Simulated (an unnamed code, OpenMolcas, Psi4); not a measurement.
# Timings for SiSbH5: PBE, CCSD(T) and more

SiSbH5 has 7 atoms, and is taken here as neutral and with spin multiplicity 1. A run at the CCSD(T)/def2-TZVPP level (162 basis functions) needed 16 s in the unnamed code, on 4 threads of an Intel Xeon at 2.7 GHz, building on an earlier run. Every run below took under a minute.

Neighbour distances: Si–Sb 2.58 Å, Sb–H 1.71 Å, Si–H 1.48 to 1.49 Å. Single points, run with the unnamed code. Settings: no search from other starts. Each one ran with 4 threads of an Intel Xeon at 2.7 GHz.

| Method | Basis | Energy (hartree) | Correlation energy (hartree) | HOMO–LUMO gap (eV) | Wall time | Notes |
| --- | --- | --- | --- | --- | --- | --- |
| LDA | def2-TZVP (117 functions) | −531.16303 | – | 5.05 | 0.66 s | core potential; started from an earlier run |
| PBE-D4 | def2-TZVP (117 functions) | −532.58198 | – | 5.09 | 1.5 s | core potential; started from an earlier run |
| B97M-V | def2-TZVP (117 functions) | −532.66826 | – | 5.39 | 2.6 s | core potential; started from an earlier run |
| r²SCAN-D4 | def2-TZVP (117 functions) | −532.80835 | – | 5.60 | 1.6 s | core potential; started from an earlier run |
| HF | STO-3G (41 functions) | −6539.87628 | – | 14.50 | 0.30 s |  |
| B3LYP-D4 | def2-TZVP (117 functions) | −532.86417 | – | 6.38 | 1.1 s | core potential; started from an earlier run |
| CAM-B3LYP-D4 | def2-TZVP (117 functions) | −532.73920 | – | 8.85 | 2.5 s | core potential; started from an earlier run |
| r²SCANh-D4 | def2-TZVP (117 functions) | −532.79472 | – | 6.20 | 1.8 s | core potential; started from an earlier run |
| MP2 | def2-TZVP (117 functions) | −531.57336 | −0.47382 | – | 1.3 s | 9 frozen orbitals; core potential; started from an earlier run |
| RPA@PBE | def2-TZVP (117 functions) | −531.82965 | −0.76576 | – | 1.9 s | 9 frozen orbitals; core potential; started from an earlier run |
| CCSD(T) | def2-TZVPP (162 functions) | −531.63518 | −0.53475 | – | 16 s | 9 frozen orbitals; core potential; started from an earlier run |

No ratio to PBE-D4/def2-TZVP is drawn for the higher levels, because of different settings or a start from an earlier run.

Another geometry was used too. Neighbour distances: Si–Sb 2.53 Å, Sb–H 1.69 Å, Si–H 1.46 Å. Single points, run with Psi4 1.11.

| Method | Basis | Energy (hartree) | Correlation energy (hartree) | HOMO–LUMO gap (eV) | Dipole (D) | Hardware | Notes |
| --- | --- | --- | --- | --- | --- | --- | --- |
| PW86PBE | STO-3G (41 functions) | −6542.51098 | – | 6.46 | 1.11 | 1 thread, Intel Xeon Platinum 8488C (Sapphire Rapids) |  |
| r²SCAN | 3-21G (54 functions) | −6579.00502 | – | 5.70 | 0.42 | 1 thread, Intel Xeon Platinum 8488C (Sapphire Rapids) | also forces |
| B3LYP | def2-TZVP (117 functions) | −532.85404 | – | 6.55 | 0.34 | 1 thread, AMD EPYC 9R45 (Zen 5) | core potential; also forces |
| CCSD(T) | 3-21G (54 functions) | −6576.06846 | −0.14901 | – | – | 1 thread, Intel Xeon Platinum 8488C (Sapphire Rapids) | 23 frozen orbitals |

No ratio to PW86PBE/STO-3G is drawn for r²SCAN/3-21G, B3LYP/def2-TZVP or CCSD(T)/3-21G, since the runs differ in hardware or settings. A busy host probably lengthened the run of CCSD(T)/3-21G.

The geometry is the same as just above. Single points, computed with OpenMolcas 26.06. Each run used 1 thread of an Arm Neoverse V2.

| Method | Basis | Energy (hartree) | Correlation energy (hartree) | HOMO–LUMO gap (eV) | Dipole (D) | Notes |
| --- | --- | --- | --- | --- | --- | --- |
| r²SCAN | 3-21G (54 functions) | −6579.00527 | – | 5.70 | 0.42 | also forces |
| HF | def2-SVP (69 functions) | −530.98488 | – | 12.28 | 0.11 | core potential; also forces |
| PBE0 | def2-SVP (69 functions) | −532.50946 | – | 7.16 | 0.19 | core potential; also forces |
| MP2 | def2-SVPD (96 functions) | −531.23285 | −0.24486 | – | – | 9 frozen orbitals; core potential |
| CCSD(T) | ANO-R1 (86 functions) | −6770.60277 | −0.57950 | – | – | 23 frozen orbitals; DKH4 |

The CCSD(T)/def2-TZVPP run was launched with `dft run in.yaml --threads 4 --pin off --events-out ev --progress --plain --max-ram 3916MiB`.

Each time is the wall time of a single run on a shared host, where other jobs can slow it. The times of the unnamed code are those of a development build of December 2026. The results hold for the settings shown, and need not be converged.
